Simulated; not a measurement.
# What PBEsol and HSE06 cost for Mg3Zn13O16

The system is a periodic cell of composition Mg3Zn13O16. A run at the HSE06 level (192 atoms, 1×1×1 k mesh) finished in 4.3 min, on one NVIDIA GB300 GPU and 8 threads of an Arm Neoverse V2. Every run below took under five minutes.

Cell: 192 atoms, space group P1, edges of 12.933, 16.836 and 10.403 Å, angles of 90°, 11.80 Å³ per atom. Single point with forces, populations and analysis of states, run with an electronic-structure code. Settings: plane waves to 420 eV with PAW; a 1×1×1 k mesh; no spin polarisation. HSE06 took 4.3 min on one NVIDIA GB300 GPU and 8 threads of an Arm Neoverse V2. Result: gap 2.96 eV, largest force 0.176 eV/Å.

Starting cell: 192 atoms, space group P1, edges of 12.974, 16.854 and 10.357 Å, angles of 90°, 11.80 Å³ per atom. Relaxation of the atoms and part of the cell, computed with an electronic-structure code. Further output: populations. Settings: plane waves to 420 eV with PAW; a 1×1×1 shifted k mesh; no spin polarisation. PBEsol took 20 s on one NVIDIA GB300 GPU and 8 threads of an Arm Neoverse V2. Result: relaxed volume 11.80 Å³/atom, gap 2.92 eV.

The HSE06 run was launched with `dft run in.yaml --threads 8 --pin off --max-ram 118750MiB --runs-dir r --events-out ev --progress --plain --backend cuda --devices 0,`.

Each time is the wall time of a single run on a shared host, where other jobs can slow it. Other jobs may have used the GPU too. The program was a development build of December 2026, and later builds may differ in speed. Gaps are read on the k mesh, which can miss the band edges. Results belong to these settings; their convergence is not shown here.
